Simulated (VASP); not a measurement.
# How long does PBE0 take for LiBSiC4?

The system is a crystal of composition LiBSiC4. A run at the PBE0 level (7 atoms, 4×4×4 k mesh) finished in 1.7 h in VASP, with 1 MPI rank on an Intel Xeon Platinum 8259CL (Cascade Lake).

Cell: 7 atoms, space group I-4, edges of 4.392, 4.392 and 4.604 Å, angles of 61.5°, 61.5° and 90°, 9.37 Å³ per atom. Single points with forces and stress, run with VASP 6.6.1. Settings: no spin polarisation.

| Method | Basis | k mesh | Gap (eV) | Pressure (GPa) | Largest force (eV/Å) | Wall time | Hardware | Notes |
| --- | --- | --- | --- | --- | --- | --- | --- | --- |
| PBE | PAW (B, C, Li_sv, Si), 750 eV | 7×7×7 | none | 21.4 | 9.082 | 1.8 min | 1 MPI rank, Intel Xeon Platinum 8375C (Ice Lake) | also fields on a grid |
| PBE0 | PAW (B, C, Li_sv, Si), 650 eV | 4×4×4 | none | 16.5 | 9.477 | 1.7 h | 1 MPI rank, Intel Xeon Platinum 8259CL (Cascade Lake) |  |

No cost ratio is given, since the runs differ in hardware and settings. The forces show that the atoms are well away from equilibrium. The time of PBE0 includes a first step with PBE, which took 48 s.

Each step of the PBE0 run was launched with `mpirun -np 1 vasp_std > vasp.out`.

Times are wall-clock times, each measured once on a shared host, where other jobs can slow it. The 4×4×4 mesh is coarse, and a denser one would cost more. Results belong to these settings; their convergence is not shown here.
